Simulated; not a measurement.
# The cost of calculations on BeBSiH2OF

BeBSiH2OF has 7 atoms, and is taken here as neutral and with spin multiplicity 1. A run at the r²SCAN-D4/def2-SVP level (79 basis functions) needed 1.3 s, on 2 threads of an Arm Neoverse V1. Every run below took under ten seconds.

Neighbour distances include: B–Si 1.94 Å, Be–Si 2.15 Å, B–O 1.30 Å, Be–F 1.40 Å. Single points, computed with an electronic-structure code. Each one ran with 2 threads of an Arm Neoverse V1.
- r²SCAN-D4 (def2-SVP, 79 functions; no search from other starts): 1.3 s; energy −505.04676 hartree
- HF (STO-3G, 31 functions): 0.20 s; energy −497.56109 hartree

No cost ratio is given, since the runs differ in settings.

The r²SCAN-D4/def2-SVP run was launched with `dft run input.yaml --threads 2 --pin off --max-ram 4350MiB --events-out events.jsonl --progress --plain --runs-dir runs`.

Each time is the wall time of a single run on a shared host, where other jobs can slow it. The program was a development build of December 2026, and later builds may differ in speed. Unless noted, its times include a search for a lower state from other starts. Results belong to these settings; their convergence is not shown here.
